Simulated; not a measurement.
C2H3OZn: results and run times by method

C2H3OZn has 7 atoms, and is taken here as neutral and with spin multiplicity 2. A run at the r²SCAN-D4/def2-SVP level (88 basis functions) needed 2.5 s, on 2 threads of an Arm Neoverse V2. Every run below took under ten seconds.

Neighbour distances include: Zn–O 2.13 Å, Zn–C 2.03 to 2.40 Å, C–O 1.26 Å, C–C 1.39 Å. Single points, run with an electronic-structure code. Settings: unrestricted. Each one ran with 2 threads of an Arm Neoverse V2.

Method     Basis                    Energy (hartree)  Wall time  Notes
r²SCAN-D4  def2-SVP (88 functions)  −1932.07963       2.5 s      no search from other starts
HF         STO-3G (36 functions)    −1907.72438       3.9 s

No cost ratio is given, since the runs differ in settings. ⟨S²⟩ of the unrestricted determinant reaches 2.19, against 0.75 for a pure spin state.

The r²SCAN-D4/def2-SVP run was launched with:
    dft run input.yaml --threads 2 --pin off --max-ram 4350MiB --events-out events.jsonl --progress --plain --runs-dir runs

Each time is the wall time of a single run on a shared host, where other jobs can slow it. The times of the program are those of a development build of December 2026. Unless noted, its times include a search for a lower state from other starts. The results hold for the settings shown, and need not be converged.
